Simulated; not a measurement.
# Timings for C3H11GeNO3: LDA, CCSD(T) and more

C3H11GeNO3 (SMILES C[O][Ge]([NH2])([O]C)[O]C) has 19 atoms, and is taken here as neutral and with spin multiplicity 1. A run at the CCSD(T)/def2-TZVPP level (419 basis functions) finished in 26 s, on one NVIDIA H100 GPU and 4 threads of an AMD EPYC 7R13 (Zen 3).

Neighbour distances include: Ge–O 1.75 to 1.77 Å, Ge–N 1.81 Å, C–O 1.41 Å, N–H 1.01 Å. Single points, computed with an electronic-structure code. Hardware for each run: one NVIDIA H100 GPU and 4 threads of an AMD EPYC 7R13 (Zen 3).

| Method | Basis | Energy (hartree) | Correlation energy (hartree) | HOMO–LUMO gap (eV) | Dipole (D) | Wall time | Notes |
| --- | --- | --- | --- | --- | --- | --- | --- |
| LDA | def2-TZVPP (419 functions) | −2472.24725 | – | 5.42 | – | 11 s |  |
| BLYP-D4 | def2-TZVPP (419 functions) | −2478.56038 | – | 5.45 | – | 11 s |  |
| B97M-V | def2-TZVPP (419 functions) | −2478.13501 | – | 6.20 | – | 9.0 s |  |
| r²SCAN-D4 | def2-TZVPP (419 functions) | −2478.38158 | – | 6.35 | 1.72 | 11 s | also forces |
| HSE06-D4 | def2-TZVPP (419 functions) | −2477.87736 | – | 7.29 | – | 12 s |  |
| PBE0-D4 | def2-TZVPP (419 functions) | −2477.89773 | – | 8.07 | – | 7.5 s |  |
| ωB97X-V | def2-TZVPP (419 functions) | −2478.28787 | – | 12.55 | – | 12 s |  |
| PBE-QIDH | def2-TZVPP (419 functions) | −2477.51266 | – | – | – | 13 s | 16 frozen orbitals |
| MP2 | def2-QZVPP (818 functions) | −2476.78595 | −2.06927 | – | – | 15 s | 16 frozen orbitals |
| RPA@PBE | def2-TZVPP (419 functions) | −2477.22702 | −2.68359 | – | – | 12 s | 16 frozen orbitals |
| CCSD(T) | def2-TZVPP (419 functions) | −2476.46443 | −1.80932 | – | – | 26 s | 16 frozen orbitals |

No ratio to LDA/def2-TZVPP is drawn for the higher levels, because of different settings or a GPU on a shared host. A busy host probably lengthened several of these runs.

The CCSD(T)/def2-TZVPP run was launched with `dft run in.yaml --threads 4 --pin off --events-out ev --progress --plain --max-ram 66560MiB --backend cuda --devices 0, --max-vram 37GiB`.

Each time is the wall time of a single run on a shared host, where other jobs can slow it. Other jobs may have used the GPU too. The program was a development build of December 2026, and later builds may differ in speed. Unless noted, its times include a search for a lower state from other starts. The results hold for the settings shown, and need not be converged.
